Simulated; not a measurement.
# Timings for YbRh2: PBE and r²SCAN

The system is a crystal of composition YbRh2. A run at the r²SCAN level (3 atoms, 12×12×12 k mesh) finished in 5.0 min, on 1 thread of an Intel Xeon at 2.7 GHz. Every run below took under ten minutes.

Starting cell: 6 atoms, space group P6_3mc, edges of 4.549, 4.549 and 6.337 Å, angles of 90°, 90° and 120°, 18.93 Å³ per atom. Relaxation of cell and atoms, run with an electronic-structure code. Settings: plane waves to 420 eV with PAW; a 4×4×3 k mesh; no spin polarisation. PBE took 45 s on 1 thread of an Intel Xeon at 2.7 GHz. Result: relaxed volume 18.31 Å³/atom, no gap.

Another cell: 3 atoms, space group P6/mmm, edges of 4.468, 4.468 and 3.144 Å, angles of 90°, 90° and 120°, 18.12 Å³ per atom. Single point with forces, stress and populations, run with an electronic-structure code. Settings: plane waves to 500 eV with PAW; a 12×12×12 k mesh; spin-polarised. r²SCAN took 5.0 min on 1 thread of an Intel Xeon at 2.7 GHz. Result: no gap, pressure −3.5 GPa, net moment 1.01 μB.

The r²SCAN run was launched with `dft run input.yaml --threads 1 --pin off --max-ram 2560MiB --backend cpu --events-out ev --progress --plain --runs-dir out`.

Times are wall-clock times, each measured once on a shared host, where other jobs can slow it. The program was a development build of December 2026, and later builds may differ in speed. With spin, its times can include a search for a lower state. Some runs may not have reached the lowest state. The results hold for the settings shown, and need not be converged.
